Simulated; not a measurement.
# How long does HSE06 take for Sr8Ti7MoO24?

The system is a supercell of composition Sr8Ti7MoO24 with a charge of +2 per cell. A run at the HSE06 level (40 atoms, 1×1×1 shifted k mesh) took 82 s, on 7 threads of an Arm Neoverse V2.

Starting cell: 40 atoms, edges of 7.783 Å, angles of 90°, 11.79 Å³ per atom. Relaxation of the atoms, run with an electronic-structure code. Further output: populations. Settings: plane waves to 420 eV with PAW; a 1×1×1 shifted k mesh; no spin polarisation; symmetry off. PBEsol took 33 s on 7 threads of an Arm Neoverse V2. Result: gap 2.10 eV.

Cell: 40 atoms, edges of 7.783 Å, angles of 90°, 11.79 Å³ per atom. Its atoms' positions may differ from those above. Single point with forces, populations and analysis of states, run with an electronic-structure code. Settings: plane waves to 420 eV with PAW; a 1×1×1 shifted k mesh; no spin polarisation; symmetry off. HSE06 took 82 s on 7 threads of an Arm Neoverse V2. Result: gap 3.35 eV, largest force 0.636 eV/Å.

The forces show that the atoms are well away from equilibrium.

The HSE06 run was launched with `dft run in.yaml --threads 7 --pin off --max-ram 13300MiB --runs-dir r --events-out ev --progress --plain`.

Each time is the wall time of a single run on a host shared with other jobs, which makes it rough. The program was a development build of December 2026, and later builds may differ in speed. Gaps lie between the cell's highest filled and lowest empty level on the k mesh. The 1×1×1 mesh is coarse, and a denser one would cost more. Results belong to these settings; their convergence is not shown here.
